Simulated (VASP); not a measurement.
# Timings for C3N4: PBE, r²SCAN and more

The system is a crystal of composition C3N4. A run at the r²SCAN level (7 atoms, 2×2×2 k mesh) took 33 s in VASP, with 1 MPI rank on an AMD EPYC (Zen 5). Every run below took under a minute.

Cell: 7 atoms, space group P-43m, edges of 3.457 Å, angles of 90°, 5.90 Å³ per atom. Single points with forces and stress, run with VASP 6.6.1. Settings: plane waves to 520 eV with PAW (C, N); no spin polarisation.

| Method | k mesh | Gap (eV) | Pressure (GPa) | Largest force (eV/Å) | Wall time | Hardware | Notes |
| --- | --- | --- | --- | --- | --- | --- | --- |
| LDA | 4×4×4 shifted | 3.44 | −16.3 | 0.322 | 5.2 s | 1 MPI rank, AMD EPYC 7R13 (Zen 3) | also fields on a grid |
| PBE | 8×8×8 | 2.50 | −0.2 | 0.001 | 27 s | 1 MPI rank, Intel Xeon 6975P-C (Granite Rapids) |  |

No cost ratio is given, since the runs differ in hardware and settings.

Another cell: 7 atoms, edges of 3.457 Å, angles of 90°, 5.90 Å³ per atom. Single point with forces and stress, computed with VASP 6.6.1. Settings: plane waves to 580 eV with PAW (C, N); a 2×2×2 k mesh; no spin polarisation. r²SCAN took 33 s with 1 MPI rank on an AMD EPYC (Zen 5). Result: gap 2.53 eV, pressure −0.4 GPa, largest force 2.639 eV/Å.

The forces show that the atoms are well away from equilibrium. The time of r²SCAN includes a first step with PBE, which took 7.8 s.

Each step of the r²SCAN run was launched with `mpirun -np 1 vasp_std > vasp.out`.

Each time is the wall time of a single run on a host shared with other jobs, which makes it rough. Gaps are read on the k mesh, which can miss the band edges. The 2×2×2 mesh is coarse, and a denser one would cost more. The results hold for the settings shown, and need not be converged.
